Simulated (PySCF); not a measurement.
# Timings for HgB2H8: revPBE, CAM-B3LYP and more

HgB2H8 has 11 atoms, and is taken here as neutral and with spin multiplicity 1. A run at the CAM-B3LYP level (100 basis functions) finished in 11 s in PySCF, on 2 threads of an Intel Xeon Platinum 8259CL (Cascade Lake), building on an earlier run. Every run below took under a minute.

Neighbour distances: Hg–B 2.34 Å, Hg–H 1.83 Å, B–H 1.23 to 1.35 Å. Single points with forces, run with PySCF 2.14.0. Settings: Hg def2-SVP with ECP60, B def2-SVP, H def2-SVP (100 functions); density fitting; started from an earlier run. Each run used 2 threads of an Intel Xeon Platinum 8259CL (Cascade Lake).
- revPBE: 9.7 s; energy −207.92269 hartree, HOMO–LUMO gap 5.28 eV
- M06-L: 16 s; energy −207.95867 hartree, HOMO–LUMO gap 5.63 eV
- HF: 2.9 s; energy −206.36475 hartree, HOMO–LUMO gap 13.22 eV
- CAM-B3LYP: 11 s; energy −207.75872 hartree, HOMO–LUMO gap 9.47 eV

No ratio to revPBE is drawn for M06-L or CAM-B3LYP, because of a start from an earlier run.

The CAM-B3LYP run was launched with `OMP_NUM_THREADS=2 python run.py`.

Times are wall-clock times, each measured once on a shared host, where other jobs can slow it. Results belong to these settings; their convergence is not shown here.
